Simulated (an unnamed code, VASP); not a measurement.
# The cost of calculations on Li2ZnGeSe4

The system is a crystal of composition Li2ZnGeSe4. A run at the r²SCAN level (8 atoms, 6×6×6 k mesh) took 78 s in the unnamed code, on 2 threads of an Arm Neoverse N1.

Cell: 8 atoms, space group I-42m, edges of 7.133 Å, angles of 134.1°, 134.1° and 66.9°, 23.00 Å³ per atom. Single points with forces, stress and bands on a path, run with the unnamed code. Settings: a 6×6×6 k mesh; no spin polarisation. Each run used 2 threads of an Arm Neoverse N1.
- PBE (plane waves to 420 eV with PAW): 36 s; gap 1.30 eV, pressure 1.6 GPa, largest force 0.256 eV/Å
- r²SCAN (plane waves to 500 eV with PAW): 78 s; gap 1.71 eV, pressure 0.0 GPa, largest force 0.002 eV/Å

No ratio is drawn from the two times, since the runs differ in settings.

Starting cell: 8 atoms, space group I-42m, edges of 7.093 Å, angles of 134.1°, 134.1° and 66.9°, 22.61 Å³ per atom. Relaxation of cell and atoms, run with VASP 6.6.1. Settings: plane waves to 830 eV with PAW (Ge_d, Li_sv, Se, Zn); a 6×6×6 k mesh; no spin polarisation; r²SCAN+rVV10. Result: relaxed volume 22.67 Å³/atom, gap 1.71 eV.

r²SCAN+rVV10 includes a first relaxation with PBE.

The r²SCAN run was launched with `dft run input.yaml --threads 2 --pin off --max-ram 3686MiB --backend cpu --events-out ev --progress --plain --runs-dir out`.

Each time is the wall time of a single run on a host shared with other jobs, which makes it rough. The unnamed code was a development build of December 2026, and later builds may differ in speed. Gaps are read on the k mesh, which can miss the band edges. Results belong to these settings; their convergence is not shown here.
